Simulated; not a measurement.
# Timings for Zr8BO16: PBE, HSE06 and more

The system is a supercell of composition Zr8BO16. A run at the HSE06 level (25 atoms, 1×1×1 shifted k mesh) needed 14 s, on 8 threads of an AMD EPYC 9R45 (Zen 5), building on an earlier run. Every run below took under a minute.

Cell: 25 atoms, edges of 7.358 Å, angles of 121°, 121° and 88.2°, 11.08 Å³ per atom. Single points with forces, computed with an electronic-structure code. Settings: a 1×1×1 shifted k mesh; spin-polarised; total moment held. Hardware for each run: 8 threads of an AMD EPYC 9R45 (Zen 5).

| Method | Basis | Gap (eV) | Largest force (eV/Å) | Net moment (μB) | Wall time | Notes |
| --- | --- | --- | --- | --- | --- | --- |
| PBE | PAW (an earlier set), 550 eV | 0.63 | 0.012 | 1.00 | 1.5 s |  |
| r²SCAN | PAW (an earlier set), 500 eV | 1.07 | 0.209 | 1.00 | 3.5 s |  |
| HSE06 | PAW (an earlier set), 420 eV | 1.66 | 0.337 | 1.00 | 14 s | started from an earlier run; also populations, field gradients and analysis of states |

No ratio to PBE is drawn for r²SCAN or HSE06, since the runs differ in settings.

The HSE06 run was launched with `dft run input.yaml --threads 8 --pin off --max-ram 18841MiB --backend cpu --events-out ev --progress --plain --runs-dir out`.

Each time is the wall time of a single run on a shared host, where other jobs can slow it. The times of the program are those of a development build of December 2026. With spin, its times can include a search for a lower state. Gaps lie between the cell's highest filled and lowest empty level on the k mesh. The 1×1×1 mesh is coarse, and a denser one would cost more. Some runs may not have reached the lowest state. The results hold for the settings shown, and need not be converged.
